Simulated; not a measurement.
# Ru2Si3 at 4 levels of theory: results, times and hardware

The system is a crystal of composition Ru2Si3. A run at the HSE06 level (20 atoms, 4×4×2 k mesh) finished in 2.2 min, on one NVIDIA H100 GPU and 2 threads of an AMD EPYC 7R13 (Zen 3). Every run below took under five minutes.

Cell: 20 atoms, space group P-4c2, edges of 5.568, 5.568 and 8.862 Å, angles of 90°, 13.74 Å³ per atom. Single points with forces, stress and bands on a path, run with an electronic-structure code. Settings: no spin polarisation. Hardware for each run: one NVIDIA H100 GPU and 2 threads of an AMD EPYC 7R13 (Zen 3).
- PBE (plane waves to 420 eV with PAW; 6×6×4 mesh): 11 s; gap 0.43 eV, pressure 3.6 GPa, largest force 0.112 eV/Å
- r²SCAN (plane waves to 500 eV with PAW; 6×6×4 mesh): 11 s; gap 0.52 eV, pressure 0.0 GPa, largest force 0.007 eV/Å
- HSE06 (plane waves to 420 eV with PAW; 4×4×2 mesh): 2.2 min; gap 0.87 eV, pressure −3.6 GPa, largest force 0.169 eV/Å
- PBE0 (plane waves to 420 eV with PAW; 4×4×2 mesh): 1.8 min; gap 1.52 eV, pressure −3.8 GPa, largest force 0.165 eV/Å

No ratio to PBE is drawn for r²SCAN, HSE06 or PBE0, since the runs differ in settings.

Starting cell: 20 atoms, space group P-4c2, edges of 5.570, 5.570 and 8.865 Å, angles of 90°, 13.75 Å³ per atom. Relaxations of cell and atoms, run with an electronic-structure code. Settings: a 6×6×4 k mesh; no spin polarisation.
- PBE (plane waves to 420 eV with PAW (an earlier set)): 61 s on 8 threads of an Intel Xeon Platinum 8488C (Sapphire Rapids); relaxed volume 13.98 Å³/atom, gap 0.38 eV
- r²SCAN (plane waves to 500 eV with PAW (an earlier set); also fields on a grid): 2.5 min on 8 threads of an Arm Neoverse V1; relaxed volume 13.75 Å³/atom, gap 0.52 eV

No ratio is drawn from the two times, since the runs differ in hardware and settings.

The r²SCAN (relaxation) run was launched with `dft run input.yaml --threads 8 --pin off --max-ram 22528MiB --backend cpu --events-out ev --progress --plain --runs-dir out`.

Each time is the wall time of a single run on a shared host, where other jobs can slow it. Other jobs may have used the GPU too. The times of the program are those of a development build of December 2026. Gaps are read on the k mesh, which can miss the band edges. The results hold for the settings shown, and need not be converged.
